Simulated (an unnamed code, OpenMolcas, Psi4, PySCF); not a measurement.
# How long does CCSD(T) take for NaHS?

NaHS (SMILES [Na][SH]) has 3 atoms, and is taken here as neutral and with spin multiplicity 1.

Neighbour distances: Na–S 2.48 Å, S–H 1.34 Å. Single points, computed with the unnamed code. Settings: STO-3G (19 functions). Hardware for each run: 1 thread of an Arm Neoverse V2.

| Method | Energy (hartree) | Correlation energy (hartree) | Wall time | Notes |
| --- | --- | --- | --- | --- |
| PBE | −554.28977 | – | 0.84 s |  |
| revPBE | −554.48563 | – | 0.84 s |  |
| r²SCAN | −554.55522 | – | 2.1 s |  |
| HF | −553.57960 | – | 0.08 s |  |
| HSE06 | −554.36644 | – | 1.1 s |  |
| PBE0 | −554.37815 | – | 0.84 s |  |
| ωB97M-V | −554.65557 | – | 13 s |  |
| B2PLYP | −554.33515 | – | 1.1 s | 6 frozen orbitals |
| MP2 | −553.63992 | −0.06033 | 0.08 s | 6 frozen orbitals |
| RPA@PBE | −553.69207 | −0.12614 | 1.1 s | 6 frozen orbitals |
| CCSD(T) | −553.65112 | −0.07152 | 0.16 s | 6 frozen orbitals |
| CCSDT | −553.65114 | −0.07154 | 0.32 s | 6 frozen orbitals |
| CCSDT(Q) | −553.65103 | −0.07143 | 0.48 s | 6 frozen orbitals |
| CCSDTQ | −553.65104 | −0.07144 | 8.4 s | 6 frozen orbitals |
| full CI | −553.65102 | – | 2.8 s | 6 frozen orbitals |

On like hardware and at like settings, ωB97M-V took about 6.2 times as long as r²SCAN, RPA@PBE about 0.56 times and full CI about 1.4 times. A ratio under one can come from fewer iterations or a quieter host. No ratio to r²SCAN is drawn for some of the others, because of different settings or a very short run.

The geometry is the same as above. Single points, run with PySCF 2.14.0. Settings: STO-3G (19 functions).

| Method | Energy (hartree) | Correlation energy (hartree) | HOMO–LUMO gap (eV) | Dipole (D) | Hardware | Notes |
| --- | --- | --- | --- | --- | --- | --- |
| PBE | −554.28977 | – | – | 7.82 | 1 thread, Arm Neoverse V2 |  |
| r²SCAN | −554.55524 | – | – | 8.36 | 1 thread, Arm Neoverse V2 |  |
| HF | −553.57960 | – | 12.98 | 9.26 | 1 thread, Intel Xeon at 2.7 GHz | also forces |
| B3LYP | −554.60701 | – | – | 8.09 | 1 thread, Arm Neoverse V2 |  |
| B2PLYP | −554.33515 | – | – | – | 1 thread, Arm Neoverse V2 | 6 frozen orbitals |
| MP2 | −553.63992 | −0.06033 | – | – | 1 thread, Arm Neoverse V1 | 6 frozen orbitals |
| CISD | −553.64743 | −0.06783 | – | – | 1 thread, Arm Neoverse V1 | 6 frozen orbitals |
| CCSD(T) | −553.65112 | −0.07152 | – | – | 1 thread, Arm Neoverse V1 | 6 frozen orbitals |
| CCSDTQ | −553.65104 | −0.07144 | – | – | 1 thread, Arm Neoverse V2 | 6 frozen orbitals |

No ratio to PBE is drawn for the higher levels, because of different hardware or a very short run.

The geometry is the same as above. Single points, run with OpenMolcas 26.06. Settings: def2-TZVPPD (103 functions). Each run used 1 thread of an Intel Xeon Platinum 8488C (Sapphire Rapids).

| Method | Energy (hartree) | Correlation energy (hartree) | HOMO–LUMO gap (eV) | Dipole (D) | Notes |
| --- | --- | --- | --- | --- | --- |
| PBE | −560.84329 | – | 2.04 | 7.85 | also forces |
| r²SCAN | −561.07434 | – | 2.79 | 8.46 | also forces |
| HF | −560.01433 | – | 7.34 | 9.03 | also forces |
| B3LYP | −561.16714 | – | 3.15 | 8.12 | also forces |
| B2PLYP | −560.93715 | – | – | – | 6 frozen orbitals |
| MP2 | −560.37336 | −0.35903 | – | – | 6 frozen orbitals |
| CCSD(T) | −560.40904 | −0.39471 | – | – | 6 frozen orbitals; Cholesky decomposition |

The geometry is the same as above. Single points, computed with Psi4 1.11.

| Method | Basis | Energy (hartree) | Correlation energy (hartree) | HOMO–LUMO gap (eV) | Dipole (D) | Hardware | Notes |
| --- | --- | --- | --- | --- | --- | --- | --- |
| PBE | def2-TZVPPD (103 functions) | −560.84329 | – | 2.04 | 7.85 | 1 thread, Intel Xeon Platinum 8375C (Ice Lake) |  |
| r²SCAN | STO-3G (19 functions) | −554.55560 | – | – | 8.36 | 1 thread, Intel Xeon Platinum 8488C (Sapphire Rapids) | also forces |
| B3LYP | 6-31G* (40 functions) | −561.11685 | – | 2.95 | 7.93 | 1 thread, Intel Xeon Platinum 8488C (Sapphire Rapids) | Cartesian functions; also forces |
| CCSD(T) | def2-TZVPPD (103 functions) | −560.40904 | −0.39471 | – | – | 1 thread, Intel Xeon Platinum 8375C (Ice Lake) | 6 frozen orbitals |

No ratio to PBE/def2-TZVPPD is drawn for r²SCAN/STO-3G, B3LYP/6-31G* or CCSD(T)/def2-TZVPPD, since the runs differ in hardware or settings.

The CCSD(T)/def2-TZVPPD (OpenMolcas) run was launched with `pymolcas mol.input > mol.log`.

Times are wall-clock times, each measured once on a host shared with other jobs, which makes it rough. The unnamed code was a development build of December 2026, and later builds may differ in speed. Unless noted, its times include a search for a lower state from other starts. The results hold for the settings shown, and need not be converged.
